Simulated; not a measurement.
# How long does r²SCAN take for LiAgSiH2?

LiAgSiH2 has 5 atoms, and is taken here as neutral and with spin multiplicity 1. A run at the r²SCAN-D4/def2-SVP level (68 basis functions) took 2.5 s, on 1 thread of an Arm Neoverse V2. Every run below took under ten seconds.

Neighbour distances include: Ag–Si 2.34 Å, Li–Ag 2.56 Å, Li–Si 2.59 Å, Ag–H 1.54 Å. Single points, run with an electronic-structure code. Hardware for each run: 1 thread of an Arm Neoverse V2.

| Method | Basis | Energy (hartree) | Wall time | Notes |
| --- | --- | --- | --- | --- |
| r²SCAN-D4 | def2-SVP (68 functions) | −445.00639 | 2.5 s | no search from other starts; core potential |
| HF | STO-3G (43 functions) | −5440.56557 | 1.1 s |  |

No cost ratio is given, since the runs differ in settings.

The r²SCAN-D4/def2-SVP run was launched with `dft run input.yaml --threads 1 --pin off --max-ram 2610MiB --events-out events.jsonl --progress --plain --runs-dir runs`.

Each time is the wall time of a single run on a host shared with other jobs, which makes it rough. The times of the program are those of a development build of December 2026. Unless noted, its times include a search for a lower state from other starts. Results belong to these settings; their convergence is not shown here.
